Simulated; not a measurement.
# C3H7FGeO: results and run times by method

C3H7FGeO (SMILES F[C]1([GeH3])COC1) has 13 atoms, and is taken here as neutral and with spin multiplicity 1. A run at the r²SCAN-D4/def2-SVP level (137 basis functions) needed 7.5 s, on 2 threads of an AMD EPYC (Zen 3). Every run below took under ten seconds.

Neighbour distances include: Ge–C 1.98 Å, C–F 1.39 Å, C–O 1.43 Å, C–C 1.53 Å. Single points, run with an electronic-structure code. Each run used 2 threads of an AMD EPYC (Zen 3).

| Method | Basis | Energy (hartree) | HOMO–LUMO gap (eV) | Wall time | Notes |
| --- | --- | --- | --- | --- | --- |
| r²SCAN-D4 | def2-SVP (137 functions) | −2369.89116 | 6.34 | 7.5 s | no search from other starts |
| HF | STO-3G (50 functions) | −2339.92325 | – | 1.6 s |  |

No ratio is drawn from the two times, since the runs differ in settings.

The r²SCAN-D4/def2-SVP run was launched with `dft run input.yaml --threads 2 --pin off --max-ram 5220MiB --events-out events.jsonl --progress --plain --runs-dir runs`.

Each time is the wall time of a single run on a shared host, where other jobs can slow it. The program was a development build of December 2026, and later builds may differ in speed. Unless noted, its times include a search for a lower state from other starts. The results hold for the settings shown, and need not be converged.
